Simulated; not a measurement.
# SnGeSiH5F at 2 levels of theory: results, times and hardware

SnGeSiH5F (SMILES F[SiH2][SnH]=[GeH2]) has 9 atoms, and is taken here as neutral and with spin multiplicity 1. A run at the r²SCAN-D4/def2-SVP level (115 basis functions) finished in 1.3 s, on 2 threads of an Intel Xeon 6975P-C (Granite Rapids). Every run below took under ten seconds.

Neighbour distances include: Sn–Ge 2.71 Å, Sn–Si 2.63 Å, Si–F 1.71 Å, Sn–H 1.77 Å. Single points, run with an electronic-structure code. Each one ran with 2 threads of an Intel Xeon 6975P-C (Granite Rapids).

| Method | Basis | Energy (hartree) | HOMO–LUMO gap (eV) | Wall time | Notes |
| --- | --- | --- | --- | --- | --- |
| r²SCAN-D4 | def2-SVP (115 functions) | −2683.21761 | 1.84 | 1.3 s | no search from other starts; core potential |
| HF | STO-3G (64 functions) | −8401.56032 | – | 0.64 s |  |

No ratio is drawn from the two times, since the runs differ in settings.

The r²SCAN-D4/def2-SVP run was launched with `dft run input.yaml --threads 2 --pin off --max-ram 4350MiB --events-out events.jsonl --progress --plain --runs-dir runs`.

Times are wall-clock times, each measured once on a host shared with other jobs, which makes it rough. The program was a development build of December 2026, and later builds may differ in speed. Unless noted, its times include a search for a lower state from other starts. The results hold for the settings shown, and need not be converged.
